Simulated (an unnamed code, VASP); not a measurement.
# Timings for Ta6GaO20: PBEsol, HSE06 and more

The system is a supercell of composition Ta6GaO20 with a charge of −4 per cell. A run at the HSE06 level (27 atoms, 1×1×1 shifted k mesh) took 68 s in the unnamed code, on 8 threads of an Intel Xeon Platinum 8559C (Emerald Rapids).

Cell: 27 atoms, edges of 12.505, 6.727 and 13.272 Å, angles of 68.6°, 30.1° and 81.3°, 18.07 Å³ per atom. Single points with forces, run with the unnamed code. Settings: spin-polarised; total moment held. Each run used 8 threads of an Intel Xeon Platinum 8559C (Emerald Rapids).

| Method | Basis | k mesh | Gap (eV) | Largest force (eV/Å) | Net moment (μB) | Wall time |
| --- | --- | --- | --- | --- | --- | --- |
| PBEsol | PAW (an earlier set), 420 eV | 2×2×2 shifted | 0.56 | 0.124 | 1.00 | 11 s |
| r²SCAN | PAW (an earlier set), 500 eV | 1×1×1 shifted | 1.67 | 0.450 | 1.00 | 11 s |
| HSE06 | PAW (an earlier set), 420 eV | 1×1×1 shifted | 3.23 | 0.950 | 1.00 | 68 s |

No ratio to PBEsol is drawn for r²SCAN or HSE06, since the runs differ in settings.

Cell: 27 atoms, edges of 12.505, 6.727 and 13.272 Å, angles of 68.6°, 30.1° and 81.3°, 18.07 Å³ per atom. Its atoms' positions may differ from those above. Single points with forces, stress and populations, computed with VASP 6.6.1. Settings: a 1×1×1 k mesh; spin-polarised; total moment held.

| Method | Basis | Largest force (eV/Å) | Net moment (μB) | Hardware | Notes |
| --- | --- | --- | --- | --- | --- |
| PBEsol | PAW (Ga_d, O, Ta_pv), 520 eV | 0.516 | 1.00 | 1 MPI rank, Intel Xeon |  |
| r²SCANh | PAW (Ga_d, O, Ta_pv), 580 eV | 0.320 | 1.00 | 1 × NVIDIA H100 + 1 MPI rank, AMD EPYC 7R13 (Zen 3) | PRECFOCK = Fast; also fields on a grid |

The HSE06 run was launched with `dft run input.yaml --threads 8 --pin off --max-ram 19783MiB --backend cpu --events-out ev --progress --plain --runs-dir out`.

Times are wall-clock times, each measured once on a host shared with other jobs, which makes it rough. The unnamed code was a development build of December 2026, and later builds may differ in speed. With spin, its times can include a search for a lower state. Gaps lie between the cell's highest filled and lowest empty level on the k mesh. The 1×1×1 mesh is coarse, and a denser one would cost more. Results belong to these settings; their convergence is not shown here.
